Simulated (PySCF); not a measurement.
# Timings for C3H4Ca: PBE, PBE0 and more

C3H4Ca has 8 atoms, and is taken here with a charge of +2 and with spin multiplicity 1. A run at the PBE0-D3(BJ)/def2-TZVP level (153 basis functions) took 3.1 s in PySCF, on 1 thread of an Arm Neoverse V1. Every run below took under ten seconds.

Neighbour distances: Ca–C 2.40 Å, C–C 1.25 to 1.42 Å, C–H 1.10 to 1.11 Å. Single points, computed with PySCF 2.14.0 (with in-house routines). Settings: def2-TZVP (153 functions); density fitting. Each run used 1 thread of an Arm Neoverse V1.

| Method | Energy (hartree) | HOMO–LUMO gap (eV) | Wall time |
| --- | --- | --- | --- |
| LDA | −790.74205 | 3.64 | 7.5 s |
| PBE-D3(BJ) | −793.30596 | 3.63 | 9.1 s |
| BHandHLYP | −793.61961 | 7.22 | 3.3 s |
| LC-ωPBE | −793.43547 | 10.41 | 9.0 s |
| PBE0-D3(BJ) | −793.36367 | 5.80 | 3.1 s |

At the same numerical settings on the same kind of machine, PBE0-D3(BJ) took about 0.34 times as long as PBE-D3(BJ). A ratio under one can come from fewer iterations or a quieter host.

Times are wall-clock times, each measured once on a host shared with other jobs, which makes it rough. Results belong to these settings; their convergence is not shown here.
